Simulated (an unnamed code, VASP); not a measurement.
# The cost of calculations on WSnO5

The system is a crystal of composition WSnO5. A relaxation of cell and atoms at the r²SCAN+rVV10 level (7 atoms, 6×6×4 k mesh) took 31 min in VASP, with 1 MPI rank on an Intel Xeon.

Starting cell: 7 atoms, space group P4/mmm, edges of 3.473, 3.473 and 5.326 Å, angles of 90°, 9.18 Å³ per atom. Relaxation of cell and atoms, run with VASP 6.6.1. Settings: plane waves to 660 eV with PAW (O, Sn_d, W_sv); a 6×6×4 k mesh; no spin polarisation. r²SCAN+rVV10 took 31 min with 1 MPI rank on an Intel Xeon. Result: relaxed volume 9.17 Å³/atom, no gap.

The time of r²SCAN+rVV10 includes a first relaxation with PBE, which took 7.0 min.

Starting cell: 7 atoms, space group P4/mmm, edges of 3.777, 3.777 and 6.688 Å, angles of 90°, 13.63 Å³ per atom. Relaxation of cell and atoms, computed with the unnamed code. Settings: plane waves to 420 eV with PAW; a 6×6×4 k mesh; no spin polarisation; PBEsol. Result: relaxed volume 10.01 Å³/atom, no gap.

Each step of the r²SCAN+rVV10 run was launched with `mpirun -np 1 vasp_std > vasp.out`.

Times are wall-clock times, each measured once on a shared host, where other jobs can slow it. Results belong to these settings; their convergence is not shown here.
